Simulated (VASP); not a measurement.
# LiBiO2 at 3 levels of theory: results, times and hardware

The system is a crystal of composition LiBiO2. A run at the HSE06 level (4 atoms, 4×4×4 k mesh) took 24 min in VASP, with 1 MPI rank on an Intel Xeon Platinum 8488C (Sapphire Rapids).

Cell: 4 atoms, space group P4/mmm, edges of 3.442, 3.442 and 4.515 Å, angles of 90°, 13.37 Å³ per atom. Single points with forces and stress, computed with VASP 6.6.1.

| Method | Basis | k mesh | Gap (eV) | Pressure (GPa) | Wall time | Hardware | Notes |
| --- | --- | --- | --- | --- | --- | --- | --- |
| PBE+SOC | PAW (Bi_d, Li_sv, O), 750 eV | 8×8×6 | – | 3.0 | 4.3 min | 1 MPI rank, Intel Xeon Platinum 8559C (Emerald Rapids) | noncollinear spin; also populations |
| HSE06 | PAW (Bi_d, Li_sv, O), 650 eV | 4×4×4 | 0.69 | −1.2 | 24 min | 1 MPI rank, Intel Xeon Platinum 8488C (Sapphire Rapids) | no spin polarisation; also fields on a grid |
| PBE0 | PAW (Bi_d, Li_sv, O), 650 eV | 6×6×4 | 1.16 | −1.1 | 41 min | 4 MPI ranks, Intel Xeon Platinum 8259CL (Cascade Lake) | no spin polarisation; also fields on a grid |

No ratio to PBE+SOC is drawn for HSE06 or PBE0, since the runs differ in hardware and settings. The times of HSE06 and PBE0 include a first step with PBE, which took 16 s and 16 s.

Each step of the HSE06 run was launched with `mpirun -np 1 vasp_std > vasp.out`.

Each time is the wall time of a single run on a host shared with other jobs, which makes it rough. Gaps are read on the k mesh, which can miss the band edges. The results hold for the settings shown, and need not be converged.
